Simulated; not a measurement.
# What PBE and B2PLYP cost for C2HSi

C2HSi has 4 atoms, and is taken here as neutral and with spin multiplicity 6, which need not be its ground state. A run at the B2PLYP/def2-QZVPP level (214 basis functions) needed 45 s, on 1 thread of an Arm Neoverse V2. Every run below took under five minutes.

Neighbour distances: Si–C 1.70 to 1.74 Å, C–H 1.08 Å. Single points, computed with an electronic-structure code.

| Method | Basis | Energy (hartree) | Correlation energy (hartree) | Wall time | Hardware | Notes |
| --- | --- | --- | --- | --- | --- | --- |
| BLYP | def2-QZVPP (214 functions) | −365.92901 | – | 19 s | 1 thread, Arm Neoverse V2 | unrestricted |
| PBE | def2-QZVPP (214 functions) | −365.70021 | – | 24 s | 1 thread, Arm Neoverse V2 | unrestricted |
| B97M-V | def2-QZVPP (214 functions) | −365.88187 | – | 84 s | 1 thread, Arm Neoverse V2 | unrestricted |
| r²SCAN | def2-QZVPP (214 functions) | −365.88778 | – | 65 s | 1 thread, Arm Neoverse V2 | unrestricted |
| HF | def2-QZVPP (214 functions) | −364.99735 | – | 36 s | 1 thread, Arm Neoverse V2 | unrestricted |
| B3LYP | def2-QZVPP (214 functions) | −365.96973 | – | 20 s | 1 thread, Arm Neoverse V2 | unrestricted |
| PBE0 | def2-QZVPP (214 functions) | −365.73149 | – | 36 s | 1 thread, Arm Neoverse V2 | unrestricted |
| ωB97M-V | def2-QZVPP (214 functions) | −365.89556 | – | 66 s | 1 thread, Arm Neoverse V2 | unrestricted |
| B2PLYP | def2-QZVPP (214 functions) | −365.75985 | – | 45 s | 1 thread, Arm Neoverse V2 | 7 frozen orbitals; unrestricted |
| MP2 | cc-pVDZ (51 functions) | −365.15871 | −0.23042 | 2.4 s | 1 thread, AMD EPYC 9R14 (Zen 4) | 7 frozen orbitals; restricted open-shell |
| RPA@PBE | cc-pVDZ (51 functions) | −365.35796 | −0.45663 | 5.5 s | 1 thread, AMD EPYC 9R14 (Zen 4) | 7 frozen orbitals; unrestricted |
| SC-NEVPT2(13,11) | cc-pVDZ (51 functions) | −365.16003 | – | 8.0 s | 1 thread, AMD EPYC 9R14 (Zen 4) | frozen core; restricted open-shell |
| CCSD(T) | cc-pVDZ (51 functions) | −365.21743 | −0.28914 | 2.3 s | 1 thread, AMD EPYC 9R14 (Zen 4) | 7 frozen orbitals; restricted open-shell |
| CCSDT(Q) | cc-pVDZ (51 functions) | −365.22054 | −0.29224 | 58 s | 1 thread, AMD EPYC 9R14 (Zen 4) | 7 frozen orbitals; restricted open-shell |

No ratio to PBE/def2-QZVPP is drawn for the higher levels, because of different hardware or settings or searches for a lower state. ⟨S²⟩ of the unrestricted determinant reaches 9.07, against 8.75 for a pure spin state. CCSDT(Q)/cc-pVDZ lies 3.11 millihartree below CCSD(T)/cc-pVDZ. The T1 diagnostic reaches 0.052, so coupled cluster is less dependable here than usual.

The B2PLYP/def2-QZVPP run was launched with `dft run in.yaml --threads 1 --pin off --events-out ev --progress --plain --max-ram 2393MiB`.

Times are wall-clock times, each measured once on a host shared with other jobs, which makes it rough. The program was a development build of December 2026, and later builds may differ in speed. Unless noted, its times include a search for a lower state from other starts. The results hold for the settings shown, and need not be converged.
